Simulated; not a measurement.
# How long does CCSD(T) take for C3H10ClPSi2?

C3H10ClPSi2 (SMILES C=CC[SiH](Cl)P[SiH3]) has 17 atoms, and is taken here as neutral and with spin multiplicity 1. A run at the CCSD(T)/def2-SVP level (164 basis functions) took 43 s, on 4 threads of an Arm Neoverse V1. Every run below took under a minute.

Neighbour distances include: Si–Cl 2.10 Å, Si–P 2.27 to 2.28 Å, Si–C 1.90 Å, C–C 1.35 to 1.50 Å. Single points, computed with an electronic-structure code. Hardware for each run: 4 threads of an Arm Neoverse V1.

| Method | Basis | Energy (hartree) | Correlation energy (hartree) | Wall time | Notes |
| --- | --- | --- | --- | --- | --- |
| MP2 | def2-TZVPP (401 functions) | −1498.76051 | −1.09494 | 19 s | 23 frozen orbitals |
| CCSD(T) | def2-SVP (164 functions) | −1498.04558 | −0.99037 | 43 s | 23 frozen orbitals |

No ratio is drawn from the two times, since the runs differ in settings.

Another geometry was used too. Neighbour distances include: Si–Cl 2.03 Å, Si–P 2.24 Å, Si–C 1.91 Å, C–C 1.32 to 1.49 Å. Single point, run with an electronic-structure code. Settings: def2-SVP (164 functions); no search from other starts. r²SCAN-D4 took 2.8 s on 4 threads of an Arm Neoverse V1. Result: energy −1500.21869 hartree.

The CCSD(T)/def2-SVP run was launched with `dft run input.yaml --threads 4 --pin off --max-ram 7830MiB --events-out events.jsonl --progress --plain --runs-dir runs`.

Each time is the wall time of a single run on a host shared with other jobs, which makes it rough. The times of the program are those of a development build of December 2026. Unless noted, its times include a search for a lower state from other starts. The results hold for the settings shown, and need not be converged.
